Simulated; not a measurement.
# What HF and r²SCAN cost for C5H7AlO

C5H7AlO (SMILES [CH][C][CH+][CH+][O][AlH-2][CH3]) has 14 atoms, and is taken here as neutral and with spin multiplicity 1. A run at the r²SCAN-D4/def2-SVP level (137 basis functions) took 2.3 s, on 2 threads of an Intel Xeon 6975P-C (Granite Rapids). Every run below took under ten seconds.

Neighbour distances include: Al–O 1.70 Å, Al–C 1.99 Å, C–O 1.32 Å, C–C 1.22 to 1.40 Å. Single points, computed with an electronic-structure code. Each run used 2 threads of an Intel Xeon 6975P-C (Granite Rapids).

| Method | Basis | Energy (hartree) | HOMO–LUMO gap (eV) | Wall time | Notes |
| --- | --- | --- | --- | --- | --- |
| r²SCAN-D4 | def2-SVP (137 functions) | −511.90163 | 3.85 | 2.3 s | no search from other starts |
| HF | STO-3G (46 functions) | −503.89512 | – | 0.30 s |  |

No ratio is drawn from the two times, since the runs differ in settings.

The r²SCAN-D4/def2-SVP run was launched with `dft run input.yaml --threads 2 --pin off --max-ram 5220MiB --events-out events.jsonl --progress --plain --runs-dir runs`.

Times are wall-clock times, each measured once on a host shared with other jobs, which makes it rough. The program was a development build of December 2026, and later builds may differ in speed. Unless noted, its times include a search for a lower state from other starts. Results belong to these settings; their convergence is not shown here.
